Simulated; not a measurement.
# What PBEsol and r²SCAN cost for CsBr

The system is a periodic cell of composition CsBr. A relaxation of cell and atoms at the r²SCAN+rVV10 level (2 atoms, 6×6×6 k mesh) took 39 s, on 2 threads of an Arm Neoverse V2. Every run below took under a minute.

Starting cell: 2 atoms, edges of 5.677 Å, angles of 59.8°, 64.37 Å³ per atom. Relaxation of cell and atoms, run with an electronic-structure code. Settings: plane waves to 500 eV with PAW; a 6×6×6 k mesh; no spin polarisation. r²SCAN+rVV10 took 39 s on 2 threads of an Arm Neoverse V2. Result: relaxed volume 65.90 Å³/atom, gap 4.42 eV.

Starting cell: 8 atoms, space group P1, edges of 11.243, 5.626 and 11.206 Å, angles of 61°, 60.7° and 60.4°, 63.61 Å³ per atom. Relaxation of cell and atoms, computed with an electronic-structure code. Settings: plane waves to 420 eV with PAW; a 2×4×2 k mesh; no spin polarisation. PBEsol took 32 s on 2 threads of an Arm Neoverse V2. Result: relaxed volume 64.36 Å³/atom, gap 4.10 eV.

The r²SCAN+rVV10 run was launched with `dft run input.yaml --threads 2 --pin off --max-ram 2211MiB --backend cpu --events-out ev --progress --plain --runs-dir out`.

Times are wall-clock times, each measured once on a shared host, where other jobs can slow it. The times of the program are those of a development build of December 2026. Gaps are read on the k mesh, which can miss the band edges. The results hold for the settings shown, and need not be converged.
